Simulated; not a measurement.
# C10H15Br3Zr at 3 levels of theory: results, times and hardware

C10H15Br3Zr has 29 atoms, and is taken here as neutral and with spin multiplicity 3, which need not be its ground state. A run at the PBE0-D4/def2-TZVP level (584 basis functions) took 24 s, on one NVIDIA H100 GPU and 2 threads of an AMD EPYC 7R13 (Zen 3). Every run below took under a minute.

Neighbour distances: Zr–Br 2.53 Å, Zr–C 2.50 to 2.51 Å, C–C 1.44 to 1.50 Å, C–H 1.11 Å. Single points, run with an electronic-structure code. Settings: def2-TZVP (584 functions); unrestricted; no search from other starts; density fitting; core potential. Each one ran with one NVIDIA H100 GPU and 2 threads of an AMD EPYC 7R13 (Zen 3).

| Method | Energy (hartree) | Wall time | Notes |
| --- | --- | --- | --- |
| PBE-D4 | −8158.30090 | 14 s | started from an earlier run |
| r²SCAN-D4 | −8159.70843 | 25 s | started from an earlier run |
| PBE0-D4 | −8158.59639 | 24 s |  |

No ratio to PBE-D4 is drawn for r²SCAN-D4 or PBE0-D4, because of different settings or a start from an earlier run.

The PBE0-D4 run was launched with `dft run in.yaml --threads 2 --pin off --events-out ev --progress --plain --max-ram 32768MiB --backend cuda --devices 0, --max-vram 18GiB`.

Times are wall-clock times, each measured once on a host shared with other jobs, which makes it rough. Other jobs may have used the GPU too. The times of the program are those of a development build of December 2026. The results hold for the settings shown, and need not be converged.
